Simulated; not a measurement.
What LDA and CCSD(T) cost for CH7SSbSi

CH7SSbSi (SMILES [SiH3][CH](S)[SbH2]) has 11 atoms, and is taken here as neutral and with spin multiplicity 1. A run at the CCSD(T)/def2-TZVPP level (263 basis functions) finished in 5.0 min, on 4 threads of an Arm Neoverse V1.

Neighbour distances include: C–Sb 2.18 Å, C–S 1.80 Å, Si–C 1.88 Å, Sb–H 1.71 Å. Single points, computed with an electronic-structure code. Settings: core potential. Each run used 4 threads of an Arm Neoverse V1.

Method     Basis                       Energy (hartree)  Correlation energy (hartree)  HOMO–LUMO gap (eV)  Dipole (D)  Wall time  Notes
LDA        def2-TZVPP (263 functions)  −966.94970        –                             3.62                –           1.8 s
revPBE-D4  def2-TZVPP (263 functions)  −970.19400        –                             3.76                –           3.0 s
B97M-V     def2-TZVPP (263 functions)  −970.08972        –                             4.13                –           16 s
r²SCAN-D4  def2-TZVPP (263 functions)  −970.27884        –                             4.15                1.41        7.5 s      also forces
HSE06-D4   def2-TZVPP (263 functions)  −969.94525        –                             4.85                –           5.5 s
LC-ωPBE    def2-TZVPP (263 functions)  −970.06647        –                             10.25               –           3.8 s
PBE0-D4    def2-TZVPP (263 functions)  −969.96471        –                             5.61                –           4.7 s
B2PLYP     def2-TZVPP (263 functions)  −969.76100        –                             –                   –           8.5 s      15 frozen orbitals
MP2        def2-QZVPP (489 functions)  −968.81861        −1.12099                      –                   –           32 s       15 frozen orbitals
RPA@PBE    def2-TZVPP (263 functions)  −968.99246        −1.38068                      –                   –           8.0 s      15 frozen orbitals
CCSD(T)    def2-TZVPP (263 functions)  −968.59836        −0.92515                      –                   –           5.0 min    15 frozen orbitals

With matching settings and hardware, B2PLYP/def2-TZVPP took about 4.7 times as long as LDA/def2-TZVPP, RPA@PBE/def2-TZVPP about 4.5 times and CCSD(T)/def2-TZVPP about 170 times. No ratio to LDA/def2-TZVPP is drawn for r²SCAN-D4/def2-TZVPP or MP2/def2-QZVPP, since the runs differ in settings.

The CCSD(T)/def2-TZVPP run was launched with:
    dft run in.yaml --threads 4 --pin off --events-out ev --progress --plain --max-ram 10444MiB

Each time is the wall time of a single run on a shared host, where other jobs can slow it. The program was a development build of December 2026, and later builds may differ in speed. Unless noted, its times include a search for a lower state from other starts. Results belong to these settings; their convergence is not shown here.
